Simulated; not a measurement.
# The cost of calculations on B63GeN64

The system is a supercell of composition B63GeN64 with a charge of +1 per cell. A run at the HSE06 level (128 atoms, 1×1×1 shifted k mesh) needed 18 s, on one NVIDIA H100 GPU and 4 threads of an AMD EPYC 7R13 (Zen 3), building on an earlier run. Every run below took under a minute.

Cell: 128 atoms, edges of 9.953, 9.953 and 12.991 Å, angles of 90°, 90° and 120°, 8.71 Å³ per atom. Single points with forces, run with an electronic-structure code. Settings: no spin polarisation. Hardware for each run: one NVIDIA H100 GPU and 4 threads of an AMD EPYC 7R13 (Zen 3).
- PBE (plane waves to 420 eV with PAW (an earlier set); 2×2×2 shifted mesh; started from an earlier run; also populations and analysis of states): 9.5 s; gap 3.48 eV, largest force 0.073 eV/Å
- r²SCAN (plane waves to 500 eV with PAW (an earlier set); 1×1×1 shifted mesh): 2.9 s; gap 4.06 eV, largest force 0.333 eV/Å
- HSE06 (plane waves to 420 eV with PAW (an earlier set); 1×1×1 shifted mesh; started from an earlier run; also populations and analysis of states): 18 s; gap 4.90 eV, largest force 0.307 eV/Å

No ratio to PBE is drawn for r²SCAN or HSE06, since the runs differ in settings.

Each time is the wall time of a single run on a host shared with other jobs, which makes it rough. Other jobs may have used the GPU too. The times of the program are those of a development build of December 2026. Gaps lie between the cell's highest filled and lowest empty level on the k mesh. The 1×1×1 mesh is coarse, and a denser one would cost more. Results belong to these settings; their convergence is not shown here.
